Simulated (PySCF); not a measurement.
# What PBE and r²SCAN cost for C3N3Y

C3N3Y has 7 atoms, and is taken here as neutral and with spin multiplicity 1. A run at the r²SCAN level (115 basis functions) finished in 9.7 s in PySCF, on 2 threads of an Arm Neoverse V1, building on an earlier run.

Neighbour distances: Y–C 2.32 Å, C–N 1.17 Å. Single points with forces, run with PySCF 2.14.0. Settings: Y def2-SVP with ECP28, C def2-SVP, N def2-SVP (115 functions); density fitting; started from an earlier run. Each one ran with 2 threads of an Arm Neoverse V1.

| Method | Energy (hartree) | HOMO–LUMO gap (eV) | Wall time |
| --- | --- | --- | --- |
| PBE | −316.34244 | 3.69 | 6.9 s |
| r²SCAN | −316.51838 | 4.57 | 9.7 s |

No ratio is drawn from the two times, because of a start from an earlier run.

The r²SCAN run was launched with `OMP_NUM_THREADS=2 python run.py`.

Each time is the wall time of a single run on a shared host, where other jobs can slow it. The results hold for the settings shown, and need not be converged.
